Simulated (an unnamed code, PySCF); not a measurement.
# CCl4 at 9 levels of theory: results, times and hardware

CCl4 has 5 atoms, and is taken here with a charge of +1 and with spin multiplicity 2.

Neighbour distances: Cl–Cl 2.49 Å, C–Cl 1.70 to 1.83 Å. Single points, run with PySCF 2.14.0. Settings: unrestricted; density fitting. Hardware for each run: 2 threads of an Intel Xeon Platinum 8488C (Sapphire Rapids).

| Method | Basis | Energy (hartree) | Correlation energy (hartree) | Wall time | Notes |
| --- | --- | --- | --- | --- | --- |
| PBE-D4 | def2-TZVPP (199 functions) | −1877.78092 | – | 15 s |  |
| SVWN5 | def2-TZVPP (199 functions) | −1872.31258 | – | 11 s |  |
| r²SCAN-D4 | def2-TZVPP (199 functions) | −1878.41379 | – | 29 s |  |
| B3LYP-D4 | def2-TZVPP (199 functions) | −1878.61187 | – | 15 s |  |
| PBE0-D4 | def2-TZVPP (199 functions) | −1877.90903 | – | 2.2 min |  |
| ωB97M-V | def2-TZVPP (199 functions) | −1878.44644 | – | 56 s |  |
| B2PLYP | def2-TZVPP (199 functions) | −1877.99391 | – | 2.2 min | 21 frozen orbitals |
| MP2 | def2-TZVPP (199 functions) | −1876.40310 | −0.91316 | 40 s | 21 frozen orbitals |
| CCSD(T) | def2-SVP (86 functions) | −1875.54631 | −0.74959 | 40 s | 21 frozen orbitals |

On like hardware and at like settings, ωB97M-V/def2-TZVPP took about 3.8 times as long as PBE-D4/def2-TZVPP, B2PLYP/def2-TZVPP about 8.9 times and MP2/def2-TZVPP about 2.7 times. No ratio to PBE-D4/def2-TZVPP is drawn for CCSD(T)/def2-SVP, since the runs differ in settings.

Neighbour distances: Cl–Cl 2.49 Å, C–Cl 1.70 to 1.83 Å. Single points, computed with the unnamed code. Settings: unrestricted. Hardware for each run: 4 threads of an Intel Xeon at 2.5 GHz (Skylake/Cascade Lake).

| Method | Basis | Energy (hartree) | Correlation energy (hartree) | Notes |
| --- | --- | --- | --- | --- |
| PBE-D4 | def2-TZVPP | −1877.78085 | – |  |
| r²SCAN-D4 | def2-TZVPP | −1878.41357 | – |  |
| ωB97M-V | def2-TZVPP | −1878.44639 | – |  |
| B2PLYP | def2-TZVPP | −1877.99403 | – | 21 frozen orbitals |
| MP2 | def2-QZVPP (316 functions) | −1876.54263 | −0.99938 | 21 frozen orbitals |
| CCSD(T) | def2-TZVPP | −1876.50611 | −1.01588 | 21 frozen orbitals |

No ratio to PBE-D4/def2-TZVPP is drawn for the higher levels, because of different settings or searches for a lower state.

The MP2/def2-QZVPP run was launched with `dft run input.yaml --threads 4 --pin off --max-ram 10240MiB --backend cpu --events-out ev --progress --plain --runs-dir out`.

Each time is the wall time of a single run on a host shared with other jobs, which makes it rough. The unnamed code was a development build of December 2026. The results hold for the settings shown, and need not be converged.
